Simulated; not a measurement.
# In11As12H32 at 3 levels of theory: results, times and hardware

In11As12H32 has 55 atoms, and is taken here with a charge of +2 and with spin multiplicity 2. A run at the PBE0-D4/def2-TZVP level (1318 basis functions) took 82 s, on one NVIDIA H100 GPU and 11 threads of an AMD EPYC 7R13 (Zen 3). Every run below took under five minutes.

Neighbour distances: In–As 2.60 to 2.77 Å, In–H 1.71 to 1.74 Å, As–H 1.51 to 1.52 Å. Single points, run with an electronic-structure code. Settings: def2-TZVP (1318 functions); unrestricted; no search from other starts; density fitting; core potential. Each run used one NVIDIA H100 GPU and 11 threads of an AMD EPYC 7R13 (Zen 3).
- PBE-D4 (started from an earlier run): 24 s; energy −28937.23417 hartree
- PBE0-D4: 82 s; energy −28938.03895 hartree
- r²SCANh-D4 (started from an earlier run): 78 s; energy −28941.71190 hartree

No ratio to PBE-D4 is drawn for PBE0-D4 or r²SCANh-D4, because of different settings or a start from an earlier run.

The PBE0-D4 run was launched with `dft run in.yaml --threads 11 --pin off --events-out ev --progress --plain --max-ram 174080MiB --backend cuda --devices 0, --max-vram 75GiB`.

Each time is the wall time of a single run on a host shared with other jobs, which makes it rough. The program was a development build of December 2026, and later builds may differ in speed. The results hold for the settings shown, and need not be converged.
